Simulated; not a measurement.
# The cost of calculations on Sn18H28

Sn18H28 has 46 atoms, and is taken here as neutral and with spin multiplicity 1. A run at the MP2/def2-SVP level (608 basis functions) finished in 24 s, on one NVIDIA H100 GPU and 4 threads of an AMD EPYC 7R13 (Zen 3), building on an earlier run. Every run below took under a minute.

Neighbour distances: Sn–Sn 2.81 to 2.84 Å, Sn–H 1.73 to 1.75 Å. Single points, computed with an electronic-structure code. Settings: def2-SVP (608 functions); no search from other starts; core potential; started from an earlier run. Hardware for each run: one NVIDIA H100 GPU and 4 threads of an AMD EPYC 7R13 (Zen 3).
- PBE-D4 (density fitting; also forces): 9.5 s; energy −3874.43118 hartree, HOMO–LUMO gap 2.74 eV, dipole 0.60 D
- r²SCAN-D4 (density fitting): 8.0 s; energy −3875.92544 hartree, HOMO–LUMO gap 3.07 eV
- PBE0-D4 (density fitting): 15 s; energy −3874.65575 hartree, HOMO–LUMO gap 4.19 eV
- PBE-QIDH (72 frozen orbitals; density fitting): 15 s; energy −3869.61554 hartree
- MP2 (72 frozen orbitals): 24 s; energy −3858.80113 hartree, correlation energy −2.05126 hartree

No ratio to PBE-D4 is drawn for the higher levels, since the runs differ in settings.

The MP2 run was launched with `dft run in.yaml --threads 4 --pin off --events-out ev --progress --plain --max-ram 66560MiB --backend cuda --devices 0, --max-vram 37GiB`.

Times are wall-clock times, each measured once on a host shared with other jobs, which makes it rough. Other jobs may have used the GPU too. The program was a development build of December 2026, and later builds may differ in speed. The results hold for the settings shown, and need not be converged.
